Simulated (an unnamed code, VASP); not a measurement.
# How long does r²SCAN take for TiC3?

The system is a crystal of composition TiC3. A run at the r²SCAN level (8 atoms, 12×12×8 k mesh) took 8.6 s in the unnamed code, on 1 thread of an AMD EPYC 9R45 (Zen 5).

Starting cell: 8 atoms, space group P6/mmm, edges of 4.487, 4.487 and 3.751 Å, angles of 90°, 90° and 120°, 8.17 Å³ per atom. Relaxation of cell and atoms, run with VASP 6.6.1. Settings: plane waves to 520 eV with PAW (C, Ti_sv); an 8×8×8 k mesh; no spin polarisation; PBE. Result: relaxed volume 8.22 Å³/atom, no gap.

Another cell: 8 atoms, space group P6/mmm, edges of 4.480, 4.480 and 3.776 Å, angles of 90°, 90° and 120°, 8.20 Å³ per atom. Single point with forces and stress, computed with the unnamed code. Settings: plane waves to 500 eV with PAW; a 12×12×8 k mesh; no spin polarisation. r²SCAN took 8.6 s on 1 thread of an AMD EPYC 9R45 (Zen 5). Result: no gap, pressure −3.0 GPa, largest force 0.040 eV/Å.

The r²SCAN run was launched with `dft run input.yaml --threads 1 --pin off --max-ram 2560MiB --backend cpu --events-out ev --progress --plain --runs-dir out`.

Each time is the wall time of a single run on a shared host, where other jobs can slow it. The unnamed code was a development build of December 2026, and later builds may differ in speed. Results belong to these settings; their convergence is not shown here.
